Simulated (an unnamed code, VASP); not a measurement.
# How long does HSE06 take for ZnSnN2?

The system is a crystal of composition ZnSnN2. A run at the HSE06 level (8 atoms, 4×4×2 k mesh) took 46 s in the unnamed code, on one NVIDIA H100 GPU and 2 threads of an AMD EPYC 7R13 (Zen 3).

Cell: 8 atoms, space group Pmmn, edges of 3.210, 4.292 and 6.580 Å, angles of 90°, 11.33 Å³ per atom. Single points with forces, stress and bands on a path, computed with the unnamed code. Settings: no spin polarisation.
- PBE (plane waves to 420 eV with PAW; 8×6×4 mesh; also fields on a grid): 9.6 s on 2 threads of an AMD EPYC 7R13 (Zen 3); gap 0.55 eV, pressure 6.5 GPa, largest force 0.124 eV/Å
- r²SCAN (plane waves to 500 eV with PAW; 8×6×4 mesh): 12 s on 2 threads of an AMD EPYC 7R13 (Zen 3); gap 0.98 eV, pressure 0.0 GPa, largest force 0.002 eV/Å
- HSE06 (plane waves to 420 eV with PAW; 4×4×2 mesh): 46 s on one NVIDIA H100 GPU and 2 threads of an AMD EPYC 7R13 (Zen 3); gap 1.85 eV, pressure −1.6 GPa, largest force 0.186 eV/Å
- PBE0 (plane waves to 420 eV with PAW; 4×4×2 mesh): 52 s on one NVIDIA H100 GPU and 2 threads of an AMD EPYC 7R13 (Zen 3); gap 2.53 eV, pressure −1.8 GPa, largest force 0.190 eV/Å

No ratio to PBE is drawn for r²SCAN, HSE06 or PBE0, since the runs differ in hardware or settings.

Starting cell: 8 atoms, space group Pmmn, edges of 3.204, 4.303 and 6.546 Å, angles of 90°, 11.28 Å³ per atom. Relaxation of cell and atoms, run with VASP 6.6.1. Settings: plane waves to 660 eV with PAW (N, Sn_d, Zn); an 8×6×4 k mesh; no spin polarisation; r²SCAN+rVV10 with 1 MPI rank on an AMD EPYC (Zen 5). Result: relaxed volume 11.27 Å³/atom, gap 1.02 eV.

r²SCAN+rVV10 includes a first relaxation with PBE.

Each step of the r²SCAN+rVV10 run was launched with `mpirun -np 1 vasp_std > vasp.out`.

Times are wall-clock times, each measured once on a shared host, where other jobs can slow it. Other jobs may have used the GPU too. The unnamed code was a development build of December 2026, and later builds may differ in speed. Gaps are read on the k mesh, which can miss the band edges. Results belong to these settings; their convergence is not shown here.
